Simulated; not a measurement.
# CH3AlFO2: results and run times by method

CH3AlFO2 has 8 atoms, and is taken here as neutral and with spin multiplicity 2. A run at the r²SCAN-D4/def2-SVP level (89 basis functions) finished in 1.8 s, on 2 threads of an Intel Xeon 6975P-C (Granite Rapids). Every run below took under ten seconds.

Neighbour distances include: Al–F 1.66 Å, Al–O 1.88 to 2.00 Å, Al–C 2.22 Å, C–O 1.24 to 1.26 Å. Single points, run with an electronic-structure code. Settings: unrestricted. Each one ran with 2 threads of an Intel Xeon 6975P-C (Granite Rapids).
- r²SCAN-D4 (def2-SVP, 89 functions; no search from other starts): 1.8 s; energy −532.17807 hartree
- HF (STO-3G, 32 functions): 0.77 s; energy −523.81317 hartree

No ratio is drawn from the two times, since the runs differ in settings.

The r²SCAN-D4/def2-SVP run was launched with `dft run input.yaml --threads 2 --pin off --max-ram 4350MiB --events-out events.jsonl --progress --plain --runs-dir runs`.

Times are wall-clock times, each measured once on a host shared with other jobs, which makes it rough. The program was a development build of December 2026, and later builds may differ in speed. Unless noted, its times include a search for a lower state from other starts. Results belong to these settings; their convergence is not shown here.
